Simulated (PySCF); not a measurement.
# C2H7BO2S at 5 levels of theory: results, times and hardware

C2H7BO2S (SMILES COB(O)SC) has 13 atoms, and is taken here as neutral and with spin multiplicity 1. An NMR calculation at the B3LYP/pcSseg-1 level (144 basis functions) finished in 13 s in PySCF, on 1 thread of an Arm Neoverse V1. Every run below took under a minute.

Neighbour distances include: C–S 1.82 Å, B–S 1.82 Å, C–O 1.40 Å, B–O 1.36 Å. NMR calculations, run with PySCF 2.14.0 (with in-house routines). Settings: pcSseg-1 (144 functions); density fitting. Each run used 1 thread of an Arm Neoverse V1.
- KT2: 20 s; mean C shielding 151.8 ppm, mean H shielding 28.35 ppm, HOMO–LUMO gap 5.34 eV
- PBE: 18 s; mean C shielding 147.9 ppm, mean H shielding 28.33 ppm, HOMO–LUMO gap 5.30 eV
- B3LYP: 13 s; mean C shielding 147.3 ppm, mean H shielding 28.56 ppm, HOMO–LUMO gap 6.81 eV
- LC-ωPBE: 24 s; mean C shielding 158.1 ppm, mean H shielding 28.57 ppm, HOMO–LUMO gap 12.32 eV
- PBE0: 13 s; mean C shielding 153.2 ppm, mean H shielding 28.46 ppm, HOMO–LUMO gap 7.43 eV

On like hardware and at like settings, PBE0 took about 0.68 times as long as PBE. A ratio under one can come from fewer iterations or a quieter host.

Each time is the wall time of a single run on a host shared with other jobs, which makes it rough. The results hold for the settings shown, and need not be converged.
